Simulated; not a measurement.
# Timings for Nb3S7: PBE, MP2 and more

Nb3S7 has 10 atoms, and is taken here with a charge of −1 and with spin multiplicity 5, which need not be its ground state. A run at the MP2/def2-SVPD level (291 basis functions) finished in 70 s, on 4 threads of an Arm Neoverse V1, building on an earlier run. Every run below took under five minutes.

Neighbour distances: Nb–Nb 3.00 to 3.16 Å, Nb–S 2.19 to 2.63 Å, S–S 2.61 Å. Single points, computed with an electronic-structure code. Settings: unrestricted; no search from other starts. Each one ran with 4 threads of an Arm Neoverse V1.
- PBE-D4 (def2-SVP, 219 functions; core potential; started from an earlier run): 18 s; energy −2956.91995 hartree
- revPBE-D4 (def2-SVP, 219 functions; core potential; started from an earlier run): 18 s; energy −2957.68900 hartree
- r²SCAN-D4 (def2-SVP, 219 functions; core potential; started from an earlier run): 52 s; energy −2957.93439 hartree
- HF (STO-3G, 144 functions): 55 s; energy −13900.88478 hartree
- PBE0-D4 (def2-SVP, 219 functions; core potential; started from an earlier run): 35 s; energy −2956.99523 hartree
- MP2 (def2-SVPD, 291 functions; 35 frozen orbitals; core potential; started from an earlier run): 70 s; energy −2953.47676 hartree, correlation energy −2.04532 hartree

No ratio to PBE-D4/def2-SVP is drawn for r²SCAN-D4/def2-SVP, PBE0-D4/def2-SVP or MP2/def2-SVPD, because of different settings or a start from an earlier run. ⟨S²⟩ of the unrestricted determinant reaches 6.52, against 6.00 for a pure spin state.

The MP2/def2-SVPD run was launched with `dft run in.yaml --threads 4 --pin off --events-out ev --progress --plain --max-ram 6963MiB`.

Times are wall-clock times, each measured once on a shared host, where other jobs can slow it. The times of the program are those of a development build of December 2026. The results hold for the settings shown, and need not be converged.
